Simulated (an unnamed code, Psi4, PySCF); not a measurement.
# How long does CCSD(T) take for CH2S?

CH2S (SMILES C=S) has 4 atoms, and is taken here as neutral and with spin multiplicity 1. A run at the CCSD(T)/def2-TZVPP level (101 basis functions) took 12 s in the unnamed code, on 1 thread of an Arm Neoverse V1.

Neighbour distances: C–S 1.60 Å, C–H 1.09 Å. Single points, run with the unnamed code.

| Method | Basis | Energy (hartree) | Correlation energy (hartree) | HOMO–LUMO gap (eV) | Wall time | Hardware | Notes |
| --- | --- | --- | --- | --- | --- | --- | --- |
| PBE | def2-TZVPP (101 functions) | −437.26446 | – | 1.93 | 3.6 s | 1 thread, Arm Neoverse V1 |  |
| SVWN5 | def2-TZVPP (101 functions) | −435.74717 | – | 1.82 | 2.6 s | 1 thread, Arm Neoverse V1 |  |
| r²SCAN | def2-TZVPP (101 functions) | −437.43397 | – | 2.27 | 6.6 s | 1 thread, Arm Neoverse V1 |  |
| HF | def2-TZVPP (101 functions) | −436.55283 | – | 10.82 | 2.0 s | 1 thread, Arm Neoverse V1 |  |
| B3LYP | def2-TZVPP (101 functions) | −437.51083 | – | 3.72 | 4.2 s | 1 thread, Arm Neoverse V1 |  |
| PBE0 | def2-TZVPP (101 functions) | −437.29811 | – | 4.16 | 3.9 s | 1 thread, Arm Neoverse V1 |  |
| ωB97M-V | def2-TZVPP (101 functions) | −437.44590 | – | 8.61 | 21 s | 1 thread, Arm Neoverse V1 |  |
| PBE-QIDH | def2-TZVPP (101 functions) | −437.20477 | – | – | 6.3 s | 1 thread, Arm Neoverse V1 | 6 frozen orbitals |
| MP2 | def2-TZVPP (101 functions) | −436.88725 | −0.33441 | – | 2.4 s | 1 thread, Arm Neoverse V1 | 6 frozen orbitals |
| RPA@PBE | def2-TZVPP (101 functions) | −437.09831 | −0.56780 | – | 6.6 s | 1 thread, Arm Neoverse V1 | 6 frozen orbitals |
| CCSD(T) | def2-TZVPP (101 functions) | −436.93093 | −0.37810 | – | 12 s | 1 thread, Arm Neoverse V1 | 6 frozen orbitals |
| CCSDT | STO-3G (16 functions) | −431.80235 | −0.13208 | – | 0.14 s | 1 thread, Arm Neoverse V2 | 6 frozen orbitals |
| CCSDT(Q) | STO-3G (16 functions) | −431.80293 | −0.13266 | – | 0.16 s | 1 thread, Arm Neoverse V2 | 6 frozen orbitals |
| CCSDTQ | STO-3G (16 functions) | −431.80301 | −0.13274 | – | 1.2 s | 1 thread, Arm Neoverse V2 | 6 frozen orbitals |
| full CI | STO-3G (16 functions) | −431.80303 | – | – | 0.28 s | 1 thread, Arm Neoverse V2 | 6 frozen orbitals |

With matching settings and hardware, PBE-QIDH/def2-TZVPP took about 1.7 times as long as PBE/def2-TZVPP, MP2/def2-TZVPP about 0.67 times and RPA@PBE/def2-TZVPP about 1.8 times. A ratio under one can come from fewer iterations or a quieter host. No ratio to PBE/def2-TZVPP is drawn for some of the others, since the runs differ in hardware or settings. MP2/def2-TZVPP gives 88 % of the correlation energy of CCSD(T)/def2-TZVPP.

Neighbour distances at the start: C–S 1.67 Å, C–H 1.10 Å. Geometry optimisations, computed with the unnamed code. Settings: cc-pV(T+d)Z (97 functions). Each run used 4 threads of an AMD EPYC 9R45 (Zen 5).

| Method | Energy (hartree) | Correlation energy (hartree) | Dipole (D) | Wall time | Notes |
| --- | --- | --- | --- | --- | --- |
| PBE | −437.26903 | – | 1.64 | 1.5 s |  |
| r²SCAN | −437.43901 | – | 1.76 | 2.0 s |  |
| B3LYP | −437.51583 | – | 1.70 | 1.5 s |  |
| B2PLYP | −437.33326 | – | – | 3.7 s | 6 frozen orbitals |
| MP2 | −436.89376 | −0.33500 | – | 2.1 s | 6 frozen orbitals |
| CCSD(T) | −436.93764 | −0.37928 | – | 14 s | 6 frozen orbitals |

No ratio to PBE is drawn for the higher levels, because of possibly different numbers of steps.

Neighbour distances: C–S 1.60 Å, C–H 1.09 Å. Single points, computed with Psi4 1.11. Settings: def2-TZVPP (101 functions). Each one ran with 1 thread of an Intel Xeon at 2.5 GHz (Skylake/Cascade Lake).

| Method | Energy (hartree) | Correlation energy (hartree) | HOMO–LUMO gap (eV) | Dipole (D) | Notes |
| --- | --- | --- | --- | --- | --- |
| BLYP | −437.47447 | – | 1.94 | 1.59 |  |
| M06-L | −437.47681 | – | 2.28 | 1.68 |  |
| HF | −436.55283 | – | 10.82 | 2.09 |  |
| ωB97M-V | −437.44590 | – | 8.61 | 1.68 |  |
| DSD-PBEP86 | −437.11116 | – | – | – | 6 frozen orbitals; density fitting for correlation |
| MP2 | −436.88725 | −0.33441 | – | – | 6 frozen orbitals |
| MP3 | −436.91078 | −0.35794 | – | – | 6 frozen orbitals |
| CCSD(T) | −436.93093 | −0.37810 | – | – | 6 frozen orbitals |

MP2 gives 88 % of the correlation energy of CCSD(T).

The geometry is the same as just above. Single points, run with PySCF 2.14.0. Settings: STO-3G (16 functions).

| Method | Energy (hartree) | Correlation energy (hartree) | HOMO–LUMO gap (eV) | Dipole (D) | Hardware | Notes |
| --- | --- | --- | --- | --- | --- | --- |
| PBE | −432.32061 | – | 1.90 | 0.63 | 1 thread, Arm Neoverse V2 |  |
| r²SCAN | −432.51992 | – | 2.26 | 0.68 | 1 thread, Arm Neoverse V2 |  |
| HF | −431.67027 | – | 12.37 | 0.87 | 1 thread, Arm Neoverse V1 |  |
| B3LYP | −432.55686 | – | 4.01 | 0.63 | 1 thread, Arm Neoverse V2 |  |
| B2PLYP | −432.33041 | – | – | – | 1 thread, Arm Neoverse V2 | 6 frozen orbitals |
| MP2 | −431.77703 | −0.10676 | – | – | 1 thread, Arm Neoverse V2 | 6 frozen orbitals |
| CISD | −431.79370 | −0.12342 | – | – | 1 thread, Arm Neoverse V2 | 6 frozen orbitals |
| CCSD(T) | −431.80222 | −0.13195 | – | – | 1 thread, Arm Neoverse V2 | 6 frozen orbitals |
| CCSDT(Q) | −431.80293 | −0.13266 | – | – | 1 thread, Arm Neoverse V2 | 6 frozen orbitals |

No ratio to PBE is drawn for the higher levels, because of a very short run. CCSDT(Q) lies 0.71 millihartree below CCSD(T).

The CCSD(T)/def2-TZVPP (unnamed code) run was launched with `dft run in.yaml --threads 1 --pin off --max-ram 3480MiB --events-out events.jsonl --progress --plain --runs-dir runs`.

Times are wall-clock times, each measured once on a host shared with other jobs, which makes it rough. The unnamed code was a development build of December 2026, and later builds may differ in speed. Unless noted, its times include a search for a lower state from other starts. Results belong to these settings; their convergence is not shown here.
